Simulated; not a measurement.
CaPtAs: results and run times by method

The system is a crystal of composition CaPtAs. A relaxation of cell and atoms at the r²SCAN level (18 atoms, 12×12×12 k mesh) took 24 min, on 8 threads of an Intel Xeon at 2.7 GHz.

Starting cell: 18 atoms, space group I4_1md, edges of 22.218 Å, angles of 169.2°, 169.2° and 15.3°, 21.49 Å³ per atom. Relaxations of cell and atoms, computed with an electronic-structure code. Settings: a 12×12×12 k mesh; no spin polarisation.

Method  Basis        Relaxed volume (Å³/atom)  Gap (eV)  Wall time  Hardware                              Notes
LDA     PAW, 420 eV  20.43                     none      19 min     8 threads, AMD EPYC 7R13 (Zen 3)      also fields on a grid
PBEsol  PAW, 420 eV  21.06                     none      15 min     8 threads, virtual AMD Turin (Zen 5)  also fields on a grid
r²SCAN  PAW, 500 eV  21.45                     none      24 min     8 threads, Intel Xeon at 2.7 GHz

No ratio to LDA is drawn for r²SCAN, since the runs differ in hardware and settings.

The r²SCAN run was launched with:
    dft run input.yaml --threads 8 --pin off --max-ram 22528MiB --backend cpu --events-out ev --progress --plain --runs-dir out

Each time is the wall time of a single run on a shared host, where other jobs can slow it. The times of the program are those of a development build of December 2026. Results belong to these settings; their convergence is not shown here.
